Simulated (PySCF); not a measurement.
Timings for C4H11BO2: WP04 and PBE0

C4H11BO2 (SMILES CCC(C)B(O)O) has 18 atoms, and is taken here as neutral and with spin multiplicity 1. An NMR calculation at the PBE0/pcSseg-1 level (174 basis functions) finished in 41 s in PySCF, on 1 thread of an Arm Neoverse N1.

Neighbour distances include: B–O 1.36 to 1.37 Å, C–C 1.52 to 1.53 Å, B–C 1.59 Å, O–H 0.96 Å. NMR calculations, computed with PySCF 2.14.0 (with in-house routines). Settings: pcSseg-1 (174 functions); density fitting. Each one ran with 1 thread of an Arm Neoverse N1.

Method  Mean C shielding (ppm)  Mean H shielding (ppm)  HOMO–LUMO gap (eV)  Wall time  Notes
PBE0    160.7                   29.84                   9.22                41 s       also field gradients
WP04    147.6                   30.16                   8.87                39 s

No cost ratio is given, since the runs differ in settings.

Each time is the wall time of a single run on a shared host, where other jobs can slow it. Results belong to these settings; their convergence is not shown here.
